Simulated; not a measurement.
# B2H6O2: results and run times by method

B2H6O2 (SMILES BO.BO) has 10 atoms, and is taken here as neutral and with spin multiplicity 1. A run at the B2PLYP/def2-TZVPD level (208 basis functions) finished in 30 s, on 1 thread of an Intel Xeon at 2.5 GHz (Skylake/Cascade Lake). Every run below took under a minute.

Neighbour distances: B–O 1.32 to 1.33 Å, O–H 0.96 to 0.97 Å, B–H 1.17 to 1.18 Å. No bond of normal length joins BH3O and BH3O, which come within 1.89 Å. Single points, computed with an electronic-structure code. Settings: def2-TZVPD (208 functions). Each run used 1 thread of an Intel Xeon at 2.5 GHz (Skylake/Cascade Lake).

| Method | Energy (hartree) | Wall time | Notes |
| --- | --- | --- | --- |
| PBEsol-D3(BJ)-ATM | −202.85240 | 11 s |  |
| HSE06-D3(BJ) | −203.65120 | 17 s |  |
| revPBE0-D4 | −203.81237 | 15 s |  |
| B2PLYP | −203.74891 | 30 s | 4 frozen orbitals |

At the same numerical settings on the same kind of machine, B2PLYP took about 2.6 times as long as PBEsol-D3(BJ)-ATM. No ratio to PBEsol-D3(BJ)-ATM is drawn for HSE06-D3(BJ) or revPBE0-D4, because of possibly different loads on the hosts.

The B2PLYP run was launched with `dft run molecule.yaml --threads 1 --pin off --max-ram 2610MiB --events-out events.jsonl --progress --plain --runs-dir runs`.

Each time is the wall time of a single run on a host shared with other jobs, which makes it rough. The times of the program are those of a development build of December 2026. Unless noted, its times include a search for a lower state from other starts. Results belong to these settings; their convergence is not shown here.
